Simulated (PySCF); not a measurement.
The cost of calculations on C7H12

C7H12 (SMILES C=CCC=C(C)C) has 19 atoms, and is taken here as neutral and with spin multiplicity 1. An NMR calculation at the PBE0/pcSseg-1 level (179 basis functions) took 21 s in PySCF, on 1 thread of an Intel Xeon Platinum 8488C (Sapphire Rapids). Every run below took under a minute.

Neighbour distances: C–C 1.32 to 1.50 Å, C–H 1.08 to 1.09 Å. NMR calculations, computed with PySCF 2.14.0 (with in-house routines). Settings: density fitting. Each one ran with 1 thread of an Intel Xeon Platinum 8488C (Sapphire Rapids).

Method     Basis                      Mean C shielding (ppm)  Mean H shielding (ppm)  HOMO–LUMO gap (eV)  Wall time  Notes
OPBE       6-311G** (198 functions)   107.3                   28.75                   4.94                36 s
BHandHLYP  def2-SVPD (236 functions)  111.1                   28.91                   8.86                33 s       also field gradients
PBE0       pcSseg-1 (179 functions)   97.6                    28.53                   6.96                21 s

No ratio to OPBE/6-311G** is drawn for BHandHLYP/def2-SVPD or PBE0/pcSseg-1, since the runs differ in settings.

Each time is the wall time of a single run on a host shared with other jobs, which makes it rough. Results belong to these settings; their convergence is not shown here.
